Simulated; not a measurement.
The cost of calculations on CH6BGaO

CH6BGaO (SMILES [BH2][Ga]([CH3])[OH]) has 10 atoms, and is taken here as neutral and with spin multiplicity 1. A run at the CCSD(T)/def2-TZVPP level (225 basis functions) finished in 1.7 min, on 4 threads of an Arm Neoverse V2. Every run below took under five minutes.

Neighbour distances include: Ga–O 1.80 Å, Ga–C 1.97 Å, Ga–B 2.08 Å, O–H 0.96 Å. Single points, run with an electronic-structure code. Hardware for each run: 4 threads of an Arm Neoverse V2.

Method        Basis                       Energy (hartree)  Correlation energy (hartree)  HOMO–LUMO gap (eV)  Dipole (D)  Wall time  Notes
BLYP-D4       def2-TZVPP (225 functions)  −2066.72389       –                             2.99                –           1.6 s
revPBE-D4     def2-TZVPP (225 functions)  −2066.52541       –                             3.03                –           1.5 s
B97M-V        def2-TZVPP (225 functions)  −2066.31178       –                             3.54                –           7.0 s
r²SCAN-D4     def2-TZVPP (225 functions)  −2066.60270       –                             3.58                1.75        3.5 s      also forces
CAM-B3LYP-D4  def2-TZVPP (225 functions)  −2066.75263       –                             7.61                –           2.7 s
HSE06-D4      def2-TZVPP (225 functions)  −2066.26564       –                             4.38                –           2.4 s
PBE0-D4       def2-TZVPP (225 functions)  −2066.27477       –                             5.17                –           2.2 s
PBE-QIDH      def2-TZVPP (225 functions)  −2065.91532       –                             –                   –           4.2 s      12 frozen orbitals
MP2           def2-QZVPP (440 functions)  −2065.29702       −1.03712                      –                   –           17 s       12 frozen orbitals
RPA@PBE       def2-TZVPP (225 functions)  −2065.37962       −1.22725                      –                   –           5.5 s      12 frozen orbitals
CCSD(T)       def2-TZVPP (225 functions)  −2065.02190       −0.80913                      –                   –           1.7 min    12 frozen orbitals

With matching settings and hardware, PBE-QIDH/def2-TZVPP took about 2.7 times as long as BLYP-D4/def2-TZVPP, RPA@PBE/def2-TZVPP about 3.6 times and CCSD(T)/def2-TZVPP about 66 times. No ratio to BLYP-D4/def2-TZVPP is drawn for r²SCAN-D4/def2-TZVPP or MP2/def2-QZVPP, since the runs differ in settings.

The CCSD(T)/def2-TZVPP run was launched with:
    dft run in.yaml --threads 4 --pin off --events-out ev --progress --plain --max-ram 10444MiB

Each time is the wall time of a single run on a host shared with other jobs, which makes it rough. The times of the program are those of a development build of December 2026. Unless noted, its times include a search for a lower state from other starts. Results belong to these settings; their convergence is not shown here.
